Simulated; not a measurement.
# What PBE and RPA@PBE cost for La3

La3 has 3 atoms, and is taken here with a charge of +1 and with spin multiplicity 5, which need not be its ground state. A run at the RPA@PBE/def2-TZVP level (120 basis functions) needed 13 s, on 2 threads of an Arm Neoverse V1, building on an earlier run. Every run below took under five minutes.

Neighbour distances: La–La 3.30 to 3.53 Å. Single points, run with an electronic-structure code. Settings: def2-TZVP (120 functions); unrestricted; no search from other starts; core potential; started from an earlier run. Hardware for each run: 2 threads of an Arm Neoverse V1.

| Method | Energy (hartree) | Correlation energy (hartree) | Wall time | Notes |
| --- | --- | --- | --- | --- |
| BLYP-D4 | −94.34038 | – | 24 s |  |
| PBE-D4 | −94.49522 | – | 15 s |  |
| B97M-V | −94.44244 | – | 2.1 min |  |
| r²SCAN-D4 | −94.47325 | – | 57 s |  |
| B3LYP-D4 | −94.45169 | – | 27 s |  |
| CAM-B3LYP-D4 | −94.26250 | – | 31 s |  |
| LC-ωPBE | −94.41796 | – | 31 s |  |
| RPA@PBE | −94.04629 | −0.93559 | 13 s | no frozen orbitals |

No ratio to PBE-D4 is drawn for the higher levels, because of a start from an earlier run. ⟨S²⟩ of the unrestricted determinant reaches 6.76, against 6.00 for a pure spin state.

The RPA@PBE run was launched with `dft run in.yaml --threads 2 --pin off --events-out ev --progress --plain --max-ram 4352MiB`.

Each time is the wall time of a single run on a host shared with other jobs, which makes it rough. The program was a development build of December 2026, and later builds may differ in speed. Results belong to these settings; their convergence is not shown here.
